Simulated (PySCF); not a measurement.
# How long does B3LYP take for CN2?

CN2 has 3 atoms, and is taken here as neutral and with spin multiplicity 3, which need not be its ground state. A run at the B3LYP-D3(BJ)/def2-TZVP level (93 basis functions) needed 2.6 s in PySCF, on 1 thread of an Arm Neoverse N1. Every run below took under ten seconds.

Neighbour distances: C–N 1.23 Å. Single points, computed with PySCF 2.14.0 (with in-house routines). Settings: unrestricted; density fitting.

| Method | Basis | Energy (hartree) | Wall time | Hardware |
| --- | --- | --- | --- | --- |
| LDA | def2-SVP (42 functions) | −146.13992 | 1.1 s | 1 thread, Arm Neoverse N1 |
| B3LYP-D3(BJ) | def2-TZVP (93 functions) | −147.55180 | 2.6 s | 1 thread, Arm Neoverse N1 |
| PBE0-D3(BJ) | def2-TZVP (93 functions) | −147.37617 | 1.3 s | 1 thread, Arm Neoverse V1 |
| TPSSh-D3(BJ) | def2-TZVP (93 functions) | −147.55670 | 3.7 s | 1 thread, Arm Neoverse V1 |

No ratio to LDA/def2-SVP is drawn for B3LYP-D3(BJ)/def2-TZVP, PBE0-D3(BJ)/def2-TZVP or TPSSh-D3(BJ)/def2-TZVP, since the runs differ in hardware or settings.

Times are wall-clock times, each measured once on a host shared with other jobs, which makes it rough. The results hold for the settings shown, and need not be converged.
